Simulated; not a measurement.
# The cost of calculations on Ga3H7O8

Ga3H7O8 has 18 atoms, and is taken here as neutral and with spin multiplicity 1. A run at the PBE0-D4/def2-TZVP level (434 basis functions) needed 40 s, on 4 threads of an Arm Neoverse V1, building on an earlier run. Every run below took under a minute.

Neighbour distances include: Ga–Ga 2.75 Å, Ga–O 1.78 to 2.32 Å, O–O 1.23 Å, Ga–H 1.54 Å. Single points, run with an electronic-structure code. Settings: def2-TZVP (434 functions); no search from other starts; started from an earlier run. Each run used 4 threads of an Arm Neoverse V1.

| Method | Energy (hartree) | HOMO–LUMO gap (eV) | Dipole (D) | Wall time | Notes |
| --- | --- | --- | --- | --- | --- |
| PBE-D4 | −6379.48993 | – | 3.61 | 14 s | also forces |
| r²SCAN-D4 | −6380.66551 | 0.24 | – | 25 s |  |
| PBE0-D4 | −6379.57162 | 2.93 | – | 40 s |  |

No ratio to PBE-D4 is drawn for r²SCAN-D4 or PBE0-D4, since the runs differ in settings.

The PBE0-D4 run was launched with `dft run in.yaml --threads 4 --pin off --events-out ev --progress --plain --max-ram 6963MiB`.

Times are wall-clock times, each measured once on a shared host, where other jobs can slow it. The times of the program are those of a development build of December 2026. The results hold for the settings shown, and need not be converged.
